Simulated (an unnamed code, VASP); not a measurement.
# The cost of calculations on TaGa3

The system is a crystal of composition TaGa3.

Starting cell: 4 atoms, space group I4/mmm, edges of 5.212 Å, angles of 137.4°, 137.4° and 61.9°, 16.05 Å³ per atom. Relaxations of cell and atoms, computed with the unnamed code. Settings: no spin polarisation.
- PBE (plane waves to 420 eV with PAW; 10×10×10 mesh): 25 s on 2 threads of an Intel Xeon Platinum 8375C (Ice Lake); relaxed volume 16.05 Å³/atom, no gap
- PBEsol (plane waves to 420 eV with PAW; 10×10×10 mesh): 32 s on 2 threads of an Intel Xeon Platinum 8375C (Ice Lake); relaxed volume 15.39 Å³/atom, no gap
- r²SCAN (plane waves to 500 eV with PAW; 10×10×10 mesh): 66 s on 2 threads of an Intel Xeon Platinum 8375C (Ice Lake); relaxed volume 15.56 Å³/atom, no gap
- r²SCAN (plane waves to 500 eV with PAW; 16×16×16 mesh): 18 min on 1 thread of an Arm Neoverse N1; relaxed volume 15.56 Å³/atom, no gap

No ratio to PBE is drawn for r²SCAN (10×10×10 mesh) or r²SCAN (16×16×16 mesh), since the runs differ in hardware or settings.

Another cell: 4 atoms, space group I4/mmm, edges of 3.765, 3.765 and 5.177 Å, angles of 68.7°, 68.7° and 90°, 15.73 Å³ per atom. Single point with forces and stress, run with VASP 6.6.1. Settings: plane waves to 520 eV with PAW (Ga_d, Ta_pv); a 3×3×3 k mesh; no spin polarisation; HSE06. Result: no gap, pressure 1.1 GPa.

HSE06 includes a first step with PBE.

Each step of the HSE06 run was launched with `mpirun -np 1 vasp_std > vasp.out`.

Times are wall-clock times, each measured once on a shared host, where other jobs can slow it. The times of the unnamed code are those of a development build of December 2026. The 3×3×3 mesh is coarse, and a denser one would cost more. Results belong to these settings; their convergence is not shown here.
